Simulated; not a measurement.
# How long does r²SCAN take for C2H10B2S?

C2H10B2S has 15 atoms, and is taken here as neutral and with spin multiplicity 1. A run at the r²SCAN-D4/def2-SVP level (124 basis functions) finished in 4.5 s, on 2 threads of an AMD EPYC 7R43 (Zen 3). Every run below took under ten seconds.

Neighbour distances include: C–S 1.82 Å, B–S 1.96 Å, B–C 1.63 Å, C–H 1.08 to 1.09 Å. Single points, computed with an electronic-structure code. Each one ran with 2 threads of an AMD EPYC 7R43 (Zen 3).

| Method | Basis | Energy (hartree) | Wall time | Notes |
| --- | --- | --- | --- | --- |
| r²SCAN-D4 | def2-SVP (124 functions) | −529.74782 | 4.5 s | no search from other starts |
| HF | STO-3G (39 functions) | −522.54871 | 0.57 s |  |

No ratio is drawn from the two times, since the runs differ in settings.

The r²SCAN-D4/def2-SVP run was launched with `dft run input.yaml --threads 2 --pin off --max-ram 4350MiB --events-out events.jsonl --progress --plain --runs-dir runs`.

Times are wall-clock times, each measured once on a host shared with other jobs, which makes it rough. The times of the program are those of a development build of December 2026. Unless noted, its times include a search for a lower state from other starts. The results hold for the settings shown, and need not be converged.
